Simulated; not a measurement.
# C4HF3O2 at 2 levels of theory: results, times and hardware

C4HF3O2 (SMILES O=C1C=C(C(F)(F)F)O1) has 10 atoms, and is taken here as neutral and with spin multiplicity 1. A run at the r²SCAN-D4/def2-SVP level (131 basis functions) needed 1.8 s, on 4 threads of an Arm Neoverse V1.

Neighbour distances: C–F 1.33 to 1.34 Å, C–O 1.17 to 1.43 Å, C–C 1.34 to 1.50 Å, C–H 1.07 Å. Single points, run with an electronic-structure code. Each run used 4 threads of an Arm Neoverse V1.
- r²SCAN-D4 (def2-SVP, 131 functions; no search from other starts): 1.8 s; energy −602.20428 hartree
- HF (STO-3G, 46 functions): 0.18 s; energy −591.91634 hartree

No ratio is drawn from the two times, since the runs differ in settings.

The r²SCAN-D4/def2-SVP run was launched with `dft run input.yaml --threads 4 --pin off --max-ram 7830MiB --events-out events.jsonl --progress --plain --runs-dir runs`.

Each time is the wall time of a single run on a host shared with other jobs, which makes it rough. The program was a development build of December 2026, and later builds may differ in speed. Unless noted, its times include a search for a lower state from other starts. The results hold for the settings shown, and need not be converged.
